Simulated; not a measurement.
# Timings for Si2H4Se2: PBE, PBE0 and more

Si2H4Se2 has 8 atoms, and is taken here as neutral and with spin multiplicity 3, which need not be its ground state. A run at the PBE0-D4/def2-TZVP level (194 basis functions) needed 34 s, on 4 threads of an Arm Neoverse N1. Every run below took under a minute.

Neighbour distances: Si–Se 2.29 Å, Si–H 1.49 Å. Single points, run with an electronic-structure code. Settings: def2-TZVP (194 functions); unrestricted; no search from other starts. Each run used 4 threads of an Arm Neoverse N1.
- PBE-D4 (started from an earlier run): 9.0 s; energy −5383.45983 hartree
- r²SCAN-D4 (started from an earlier run): 28 s; energy −5384.39274 hartree
- PBE0-D4: 34 s; energy −5383.66042 hartree

No ratio to PBE-D4 is drawn for r²SCAN-D4 or PBE0-D4, because of different settings or a start from an earlier run.

The PBE0-D4 run was launched with `dft run in.yaml --threads 4 --pin off --events-out ev --progress --plain --max-ram 3916MiB`.

Times are wall-clock times, each measured once on a shared host, where other jobs can slow it. The times of the program are those of a development build of December 2026. Results belong to these settings; their convergence is not shown here.
